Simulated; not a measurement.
# How long does B97 take for C9H22Ge?

C9H22Ge has 32 atoms, and is taken here with a charge of +1 and with spin multiplicity 2. A run at the B97/aug-cc-pVTZ level (979 basis functions) finished in 14 s, on one NVIDIA H100 GPU and 11 threads of an AMD EPYC 7R13 (Zen 3). Every run below took under a minute.

Neighbour distances: Ge–C 1.98 Å, C–C 1.52 Å, Ge–H 1.55 Å, C–H 1.09 to 1.10 Å. Single point with forces, computed with an electronic-structure code. Settings: x2c-TZVPPall (635 functions); restricted open-shell; no search from other starts. B97M-V took 20 s on one NVIDIA H100 GPU and 11 threads of an AMD EPYC 7R13 (Zen 3). Result: energy −2454.50471 hartree.

Another geometry was used too. Neighbour distances: Ge–C 1.84 to 2.12 Å, C–C 1.40 to 1.58 Å, Ge–H 1.65 Å, C–H 0.97 to 1.28 Å. No bond of normal length joins C9H20Ge, H and H, which come within 1.34 Å. The geometry need not be a minimum. Single point with forces, computed with an electronic-structure code. Settings: aug-cc-pVTZ (979 functions); unrestricted. B97 took 14 s on one NVIDIA H100 GPU and 11 threads of an AMD EPYC 7R13 (Zen 3). Result: energy −2432.61977 hartree.

The B97/aug-cc-pVTZ run was launched with `dft run in.yaml --threads 11 --pin off --events-out ev --progress --plain --max-ram 110592MiB --backend cuda --devices 0, --max-vram 75GiB`.

Each time is the wall time of a single run on a shared host, where other jobs can slow it. The program was a development build of December 2026, and later builds may differ in speed. Unless noted, its times include a search for a lower state from other starts. The results hold for the settings shown, and need not be converged.
